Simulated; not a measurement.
# How long does r²SCAN take for NiSb3?

The system is a crystal of composition NiSb3. A relaxation of cell and atoms at the r²SCAN level (16 atoms, 6×6×6 k mesh) needed 16 min, on 1 thread of an Arm Neoverse V2.

Starting cell: 16 atoms, space group Im-3, edges of 7.955 Å, angles of 109.5°, 24.22 Å³ per atom. Relaxations of cell and atoms, computed with an electronic-structure code. Settings: a 6×6×6 k mesh; no spin polarisation.

| Method | Basis | Relaxed volume (Å³/atom) | Gap (eV) | Wall time | Hardware |
| --- | --- | --- | --- | --- | --- |
| PBE | PAW, 420 eV | 24.77 | none | 94 s | 4 threads, Intel Xeon Platinum 8375C (Ice Lake) |
| r²SCAN | PAW, 500 eV | 24.23 | none | 16 min | 1 thread, Arm Neoverse V2 |

No ratio is drawn from the two times, since the runs differ in hardware and settings.

The r²SCAN run was launched with `dft run input.yaml --threads 1 --pin off --max-ram 3072MiB --backend cpu --events-out ev --progress --plain --runs-dir out`.

Times are wall-clock times, each measured once on a shared host, where other jobs can slow it. The program was a development build of December 2026, and later builds may differ in speed. Results belong to these settings; their convergence is not shown here.
